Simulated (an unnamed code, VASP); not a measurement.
# What r²SCAN cost for LaSeCl

The system is a crystal of composition LaSeCl. A relaxation of cell and atoms at the r²SCAN+rVV10 level (6 atoms, 6×4×4 k mesh) needed 1.8 min in the unnamed code, on 2 threads of an Intel Xeon 6975P-C (Granite Rapids).

Starting cell: 6 atoms, space group Pmmn, edges of 4.773, 5.091 and 7.011 Å, angles of 90°, 28.40 Å³ per atom. Relaxation of cell and atoms, computed with the unnamed code. Settings: plane waves to 500 eV with PAW; a 6×4×4 k mesh; no spin polarisation. r²SCAN+rVV10 took 1.8 min on 2 threads of an Intel Xeon 6975P-C (Granite Rapids). Result: relaxed volume 29.30 Å³/atom, gap 2.69 eV.

The cell is the same as at the start above. Single point with forces, stress and fields on a grid, run with VASP 6.6.1. Settings: plane waves to 500 eV with PAW (Cl, La, Se); a 6×6×2 k mesh; no spin polarisation; PBEsol with 1 MPI rank on an Intel Xeon. Result: gap 2.28 eV, pressure 0.0 GPa.

The r²SCAN+rVV10 run was launched with `dft run input.yaml --threads 2 --pin off --max-ram 2211MiB --backend cpu --events-out ev --progress --plain --runs-dir out`.

Each time is the wall time of a single run on a shared host, where other jobs can slow it. The unnamed code was a development build of December 2026, and later builds may differ in speed. Gaps are read on the k mesh, which can miss the band edges. The results hold for the settings shown, and need not be converged.
